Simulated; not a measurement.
# How long does B2PLYP take for C18H20Cl2?

C18H20Cl2 has 40 atoms, and is taken here with a charge of −1 and with spin multiplicity 2. A run at the B2PLYP/def2-TZVP level (752 basis functions) finished in 20 s, on one NVIDIA H100 GPU and 2 threads of an AMD EPYC 7R13 (Zen 3), building on an earlier run. Every run below took under a minute.

Neighbour distances: C–Cl 1.74 Å, C–C 1.40 to 1.54 Å, C–H 1.09 to 1.11 Å. Single points, computed with an electronic-structure code. Settings: def2-TZVP (752 functions); unrestricted; no search from other starts; density fitting. Hardware for each run: one NVIDIA H100 GPU and 2 threads of an AMD EPYC 7R13 (Zen 3).

| Method | Energy (hartree) | Wall time | Notes |
| --- | --- | --- | --- |
| PBE-D4 | −1617.39117 | 14 s | started from an earlier run |
| PBE0-D4 | −1617.53237 | 19 s |  |
| B2PLYP | −1617.70600 | 20 s | 28 frozen orbitals; started from an earlier run |

No ratio to PBE-D4 is drawn for PBE0-D4 or B2PLYP, because of different settings or a start from an earlier run. The highest filled level lies above zero in at least one run, where the extra charge is then held only by the finite basis.

The starting geometry is the same as above. Geometry optimisation, computed with an electronic-structure code. Settings: def2-SVP (388 functions); unrestricted; no search from other starts. r²SCAN-D4 took 34 s on one NVIDIA H100 GPU and 2 threads of an AMD EPYC 7R13 (Zen 3). Result: energy −1617.11903 hartree.

The highest filled level lies above zero in at least one run, where the extra charge is then held only by the finite basis.

The B2PLYP/def2-TZVP run was launched with `dft run in.yaml --threads 2 --pin off --events-out ev --progress --plain --max-ram 31744MiB --backend cuda --devices 0, --max-vram 18GiB`.

Times are wall-clock times, each measured once on a shared host, where other jobs can slow it. Other jobs may have used the GPU too. The program was a development build of December 2026, and later builds may differ in speed. Results belong to these settings; their convergence is not shown here.
